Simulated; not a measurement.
# AlSiH6: results and run times by method

AlSiH6 has 8 atoms, and is taken here as neutral and with spin multiplicity 2. A run at the CCSDT(Q)/cc-pVDZ level (66 basis functions) needed 9.5 s, on one NVIDIA H100 GPU and 2 threads of an AMD EPYC 7R13 (Zen 3).

Neighbour distances: Si–H 1.49 Å, Al–H 1.59 to 1.71 Å. No bond of normal length joins AlH3 and SiH3, which come within 2.17 Å. The geometry need not be a minimum. Single points, computed with an electronic-structure code. Settings: cc-pVDZ (66 functions).

| Method | Energy (hartree) | Correlation energy (hartree) | Dipole (D) | Wall time | Hardware | Notes |
| --- | --- | --- | --- | --- | --- | --- |
| PBE | −535.09855 | – | – | 3.0 s | 1 thread, AMD EPYC 7R13 (Zen 3) | unrestricted |
| r²SCAN | −535.34523 | – | 0.84 | 7.5 s | 1 thread, AMD EPYC 7R13 (Zen 3) | unrestricted; also forces |
| HF | −534.23515 | – | – | 0.67 s | 1 thread, AMD EPYC 7R13 (Zen 3) | unrestricted |
| B3LYP | −535.45901 | – | – | 2.0 s | 1 thread, AMD EPYC 7R13 (Zen 3) | unrestricted |
| HSE06 | −535.14685 | – | – | 2.2 s | 1 thread, AMD EPYC 7R13 (Zen 3) | unrestricted |
| ωB97M-V | −535.33378 | – | 0.96 | 9.0 s | 1 thread, AMD EPYC 7R13 (Zen 3) | unrestricted; also forces |
| B2PLYP | −535.14267 | – | – | 2.0 s | 1 thread, AMD EPYC 7R13 (Zen 3) | 10 frozen orbitals; unrestricted |
| RPA@PBE | −534.62016 | −0.41023 | – | 4.8 s | 1 thread, AMD EPYC 7R13 (Zen 3) | 10 frozen orbitals; unrestricted |
| SC-NEVPT2(3,3) | −534.41435 | – | – | 3.2 s | 1 thread, AMD EPYC 7R13 (Zen 3) | frozen core; restricted open-shell |
| CCSD(T) | −534.46939 | −0.23424 | – | 11 s | 1 thread, AMD EPYC 7R13 (Zen 3) | 10 frozen orbitals; unrestricted; also forces |
| CCSDT(Q) | −534.47070 | −0.23555 | – | 9.5 s | 1 × NVIDIA H100 + 2 threads, AMD EPYC 7R13 (Zen 3) | 10 frozen orbitals; unrestricted |

No ratio to PBE is drawn for the higher levels, because of different hardware or settings or searches for a lower state. CCSDT(Q) lies 1.31 millihartree below CCSD(T).

The CCSDT(Q) run was launched with `dft run in.yaml --threads 2 --pin off --events-out ev --progress --plain --max-ram 23808MiB --backend cuda --devices 0, --max-vram 18GiB`.

Times are wall-clock times, each measured once on a shared host, where other jobs can slow it. Other jobs may have used the GPU too. The times of the program are those of a development build of December 2026. Unless noted, its times include a search for a lower state from other starts. Results belong to these settings; their convergence is not shown here.
